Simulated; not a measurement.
# Co3: results and run times by method

Co3 has 3 atoms, and is taken here with a charge of −1 and with spin multiplicity 7, which need not be its ground state. A run at the RPA@PBE/def2-TZVPD level (144 basis functions) took 42 s, on 4 threads of an Arm Neoverse V2, building on an earlier run. Every run below took under five minutes.

Neighbour distances: Co–Co 2.31 to 2.36 Å. Single points, run with an electronic-structure code. Settings: def2-TZVPD (144 functions); unrestricted; no search from other starts; started from an earlier run. Each run used 4 threads of an Arm Neoverse V2.

| Method | Energy (hartree) | Correlation energy (hartree) | Wall time | Notes |
| --- | --- | --- | --- | --- |
| PBE-D4 | −4147.66573 | – | 37 s |  |
| B97M-V | −4147.42336 | – | 70 s |  |
| r²SCAN-D4 | −4148.29411 | – | 1.9 min | also forces |
| CAM-B3LYP-D4 | −4148.54227 | – | 83 s |  |
| HSE06-D4 | −4147.59304 | – | 30 s |  |
| PBE0-D4 | −4147.60825 | – | 30 s |  |
| B2PLYP | −4147.65971 | – | 41 s | 15 frozen orbitals |
| MP2 | −4145.69783 | −1.69718 | 15 s | 15 frozen orbitals |
| RPA@PBE | −4146.16031 | −2.84032 | 42 s | 15 frozen orbitals |

No ratio to PBE-D4 is drawn for the higher levels, because of different settings or a start from an earlier run. The highest filled level lies above zero in at least one run, where the extra charge is then held only by the finite basis. ⟨S²⟩ of the unrestricted determinant reaches 13.17, against 12.00 for a pure spin state.

The RPA@PBE run was launched with `dft run in.yaml --threads 4 --pin off --events-out ev --progress --plain --max-ram 3916MiB`.

Each time is the wall time of a single run on a host shared with other jobs, which makes it rough. The times of the program are those of a development build of December 2026. Results belong to these settings; their convergence is not shown here.
